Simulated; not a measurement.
# How long does PBE0 take for C10H6F12FeO6?

C10H6F12FeO6 has 35 atoms, and is taken here with a charge of −1 and with spin multiplicity 4, which need not be its ground state. A run at the PBE0-D4/def2-TZVP level (949 basis functions) took 42 s, on one NVIDIA H100 GPU and 2 threads of an AMD EPYC 7R13 (Zen 3). Every run below took under a minute.

Neighbour distances include: Fe–O 1.97 to 2.33 Å, C–F 1.35 Å, C–O 1.27 to 1.28 Å, C–C 1.40 to 1.54 Å. Single points, run with an electronic-structure code. Settings: def2-TZVP (949 functions); unrestricted; no search from other starts; density fitting. Each one ran with one NVIDIA H100 GPU and 2 threads of an AMD EPYC 7R13 (Zen 3).

| Method | Energy (hartree) | Wall time | Notes |
| --- | --- | --- | --- |
| PBE-D4 | −3296.76534 | 18 s | started from an earlier run |
| revPBE-D4 | −3298.33876 | 12 s | started from an earlier run |
| B97M-V | −3298.15594 | 24 s | started from an earlier run |
| r²SCAN-D4 | −3298.10512 | 24 s | started from an earlier run |
| BHLYP-D4 | −3298.07441 | 28 s | started from an earlier run |
| PBE0-D4 | −3296.73218 | 42 s |  |

No ratio to PBE-D4 is drawn for the higher levels, because of different settings or a start from an earlier run. The highest filled level lies above zero in at least one run, where the extra charge is then held only by the finite basis. ⟨S²⟩ of the unrestricted determinant reaches 4.85, against 3.75 for a pure spin state.

The PBE0-D4 run was launched with `dft run in.yaml --threads 2 --pin off --events-out ev --progress --plain --max-ram 22528MiB --backend cuda --devices 0, --max-vram 18GiB`.

Each time is the wall time of a single run on a shared host, where other jobs can slow it. Other jobs may have used the GPU too. The program was a development build of December 2026, and later builds may differ in speed. The results hold for the settings shown, and need not be converged.
